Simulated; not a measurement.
# What r²SCAN and CCSD(T) cost for C5H7BrO2

C5H7BrO2 (SMILES O=CC1OCCC1Br) has 15 atoms, and is taken here as neutral and with spin multiplicity 1. A run at the CCSD(T)/def2-SVP level (165 basis functions) needed 3.3 min, on 2 threads of an Intel Xeon at 2.7 GHz. Every run below took under five minutes.

Neighbour distances: C–Br 1.99 Å, C–O 1.20 to 1.43 Å, C–C 1.52 to 1.53 Å, C–H 1.10 to 1.12 Å. Single points, run with an electronic-structure code. Each one ran with 2 threads of an Intel Xeon at 2.7 GHz.

| Method | Basis | Energy (hartree) | Correlation energy (hartree) | Wall time | Notes |
| --- | --- | --- | --- | --- | --- |
| MP2 | def2-TZVPP (363 functions) | −2917.22741 | −1.56207 | 46 s | 16 frozen orbitals |
| CCSD(T) | def2-SVP (165 functions) | −2916.31596 | −1.36248 | 3.3 min | 16 frozen orbitals |

No cost ratio is given, since the runs differ in settings.

Another geometry was used too. Neighbour distances: C–Br 1.95 Å, C–O 1.19 to 1.42 Å, C–C 1.52 to 1.54 Å, C–H 1.09 to 1.11 Å. Single point, computed with an electronic-structure code. Settings: def2-SVP (165 functions); no search from other starts. r²SCAN-D4 took 4.8 s on 2 threads of an Intel Xeon at 2.7 GHz. Result: energy −2918.55291 hartree, HOMO–LUMO gap 4.17 eV.

The CCSD(T)/def2-SVP run was launched with `dft run input.yaml --threads 2 --pin off --max-ram 5220MiB --events-out events.jsonl --progress --plain --runs-dir runs`.

Times are wall-clock times, each measured once on a shared host, where other jobs can slow it. The program was a development build of December 2026, and later builds may differ in speed. Unless noted, its times include a search for a lower state from other starts. The results hold for the settings shown, and need not be converged.
